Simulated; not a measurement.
# Cu3S2 at 9 levels of theory: results, times and hardware

Cu3S2 has 5 atoms, and is taken here as neutral and with spin multiplicity 2. A run at the CCSD(T)/def2-SVP level (129 basis functions) finished in 71 s, on 4 threads of an Arm Neoverse V1, building on an earlier run. Every run below took under five minutes.

Neighbour distances: Cu–Cu 2.42 to 2.48 Å, Cu–S 2.14 to 2.15 Å. Single points, computed with an electronic-structure code. Settings: unrestricted; no search from other starts. Each one ran with 4 threads of an Arm Neoverse V1.

| Method | Basis | Energy (hartree) | Correlation energy (hartree) | Dipole (D) | Wall time | Notes |
| --- | --- | --- | --- | --- | --- | --- |
| LDA | def2-TZVP (209 functions) | −5707.12984 | – | – | 3.3 s | started from an earlier run |
| PBE-D4 | def2-TZVP (209 functions) | −5717.06036 | – | 4.58 | 7.5 s | started from an earlier run; also forces |
| B97M-V | def2-TZVP (209 functions) | −5716.87564 | – | – | 26 s | started from an earlier run |
| r²SCAN-D4 | def2-TZVP (209 functions) | −5718.02264 | – | – | 20 s | started from an earlier run |
| HF | STO-3G (72 functions) | −5647.94672 | – | – | 10 s |  |
| BHLYP-D4 | def2-TZVP (209 functions) | −5717.86886 | – | – | 33 s | started from an earlier run |
| PBE0-D4 | def2-TZVP (209 functions) | −5717.07501 | – | – | 16 s | started from an earlier run |
| MP2 | def2-TZVP (209 functions) | −5713.56096 | −1.63112 | – | 26 s | 37 frozen orbitals; started from an earlier run |
| CCSD(T) | def2-SVP (129 functions) | −5712.12567 | −1.15556 | – | 71 s | 37 frozen orbitals; started from an earlier run |

No ratio to PBE-D4/def2-TZVP is drawn for the higher levels, since the runs differ in settings. ⟨S²⟩ of the unrestricted determinant reaches 4.71, against 0.75 for a pure spin state.

The CCSD(T)/def2-SVP run was launched with `dft run in.yaml --threads 4 --pin off --events-out ev --progress --plain --max-ram 4787MiB`.

Each time is the wall time of a single run on a shared host, where other jobs can slow it. The times of the program are those of a development build of December 2026. The results hold for the settings shown, and need not be converged.
